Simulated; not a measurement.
# What HF and r²SCAN cost for C6H10

C6H10 (SMILES CC1C=CC1C) has 16 atoms, and is taken here as neutral and with spin multiplicity 1. A run at the r²SCAN-D4/def2-SVP level (134 basis functions) finished in 1.6 s, on 4 threads of an Arm Neoverse V1. Every run below took under ten seconds.

Neighbour distances: C–C 1.33 to 1.57 Å, C–H 1.08 to 1.09 Å. Single points, run with an electronic-structure code. Hardware for each run: 4 threads of an Arm Neoverse V1.

| Method | Basis | Energy (hartree) | Wall time | Notes |
| --- | --- | --- | --- | --- |
| r²SCAN-D4 | def2-SVP (134 functions) | −234.28107 | 1.6 s | no search from other starts |
| HF | STO-3G (40 functions) | −230.20151 | 0.14 s |  |

No cost ratio is given, since the runs differ in settings.

The r²SCAN-D4/def2-SVP run was launched with `dft run input.yaml --threads 4 --pin off --max-ram 8700MiB --events-out events.jsonl --progress --plain --runs-dir runs`.

Each time is the wall time of a single run on a host shared with other jobs, which makes it rough. The program was a development build of December 2026, and later builds may differ in speed. Unless noted, its times include a search for a lower state from other starts. The results hold for the settings shown, and need not be converged.
